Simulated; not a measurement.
# The cost of calculations on FeCuTlSe2

The system is a crystal of composition FeCuTlSe2. A run at the r²SCAN+U level (5 atoms, 7×7×7 k mesh) finished in 2.0 min, on 4 threads of an Arm Neoverse N1. Every run below took under five minutes.

Cell: 5 atoms, space group I-4m2, edges of 7.446 Å, angles of 149.6°, 149.6° and 43.5°, 21.09 Å³ per atom. Single points with forces and stress, computed with an electronic-structure code. Settings: spin-polarised.

| Method | Basis | k mesh | Gap (eV) | Pressure (GPa) | Largest force (eV/Å) | Net moment (μB) | Wall time | Hardware | Notes |
| --- | --- | --- | --- | --- | --- | --- | --- | --- | --- |
| LDA | PAW, 420 eV | 10×10×10 | none | −3.2 | 0.179 | 3.32 | 39 s | 8 threads, AMD EPYC 7R43 (Zen 3) | also populations |
| PBE | PAW, 420 eV | 10×10×10 | none | 4.2 | 0.857 | 3.57 | 2.1 min | 2 threads, Arm Neoverse V1 |  |
| r²SCAN+U | PAW, 500 eV | 7×7×7 | none | 5.4 | 1.185 | 4.00 | 2.0 min | 4 threads, Arm Neoverse N1 | U = 2.5 eV on Fe; also populations |

No ratio to PBE is drawn for r²SCAN+U, since the runs differ in hardware and settings.

The r²SCAN+U run was launched with `dft run input.yaml --threads 4 --pin off --max-ram 6144MiB --backend cpu --events-out ev --progress --plain --runs-dir out`.

Each time is the wall time of a single run on a host shared with other jobs, which makes it rough. The program was a development build of December 2026, and later builds may differ in speed. With spin, its times can include a search for a lower state. Results belong to these settings; their convergence is not shown here.
